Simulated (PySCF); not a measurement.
What PW91 and PBE0 cost for C4H8FO2S

C4H8FO2S (SMILES CCCC(F)S(=O)[O-]) has 16 atoms, and is taken here with a charge of −1 and with spin multiplicity 1. A TDDFT calculation at the PBE0/def2-SVPD level (240 basis functions) took 49 s in PySCF, on 1 thread of an Intel Xeon Platinum 8259CL (Cascade Lake). Every run below took under a minute.

Neighbour distances include: S–O 1.48 to 1.49 Å, C–S 1.97 Å, C–F 1.40 Å, C–C 1.51 to 1.53 Å. TDDFT calculations with polarisability, computed with PySCF 2.14.0 (with in-house routines). Settings: density fitting. Hardware for each run: 1 thread of an Intel Xeon Platinum 8259CL (Cascade Lake).

Method  Basis                      Lowest singlet excitation (eV)  HOMO–LUMO gap (eV)  Wall time  Notes
PW91    pcSseg-0 (92 functions)    3.29                            3.28                23 s       6 singlets and 5 triplets; Tamm–Dancoff
PBE0    def2-SVPD (240 functions)  3.83                            4.49                49 s       6 singlets and 2 triplets

No ratio is drawn from the two times, since the runs differ in settings.

Each time is the wall time of a single run on a shared host, where other jobs can slow it. The results hold for the settings shown, and need not be converged.
